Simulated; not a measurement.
# The cost of calculations on ZnBNH2

ZnBNH2 (SMILES B=[N][ZnH]) has 5 atoms, and is taken here as neutral and with spin multiplicity 1. A run at the CCSD(T)/def2-TZVPP level (154 basis functions) took 24 s, on 2 threads of an Arm Neoverse V1.

Neighbour distances: Zn–N 1.80 Å, B–N 1.25 Å, Zn–H 1.52 Å, B–H 1.17 Å. Single points, computed with an electronic-structure code. Settings: def2-TZVPP (154 functions). Each one ran with 2 threads of an Arm Neoverse V1.

| Method | Energy (hartree) | Correlation energy (hartree) | HOMO–LUMO gap (eV) | Wall time | Notes |
| --- | --- | --- | --- | --- | --- |
| PBE-D4 | −1859.86790 | – | – | 1.6 s |  |
| r²SCAN-D4 | −1860.17936 | – | – | 3.2 s |  |
| B3LYP-D4 | −1860.30720 | – | – | 2.3 s |  |
| PBE0-D4 | −1859.88936 | – | 7.66 | 2.1 s |  |
| ωB97M-V | −1860.11451 | – | – | 7.5 s |  |
| CCSD(T) | −1858.94339 | −0.80004 | – | 24 s | 11 frozen orbitals |

On like hardware and at like settings, r²SCAN-D4 took about 2.0 times as long as PBE-D4, ωB97M-V about 4.9 times and CCSD(T) about 16 times.

The CCSD(T) run was launched with `dft run in.yaml --threads 2 --pin off --events-out ev --progress --plain --max-ram 4352MiB`.

Times are wall-clock times, each measured once on a shared host, where other jobs can slow it. The program was a development build of December 2026, and later builds may differ in speed. Unless noted, its times include a search for a lower state from other starts. The results hold for the settings shown, and need not be converged.
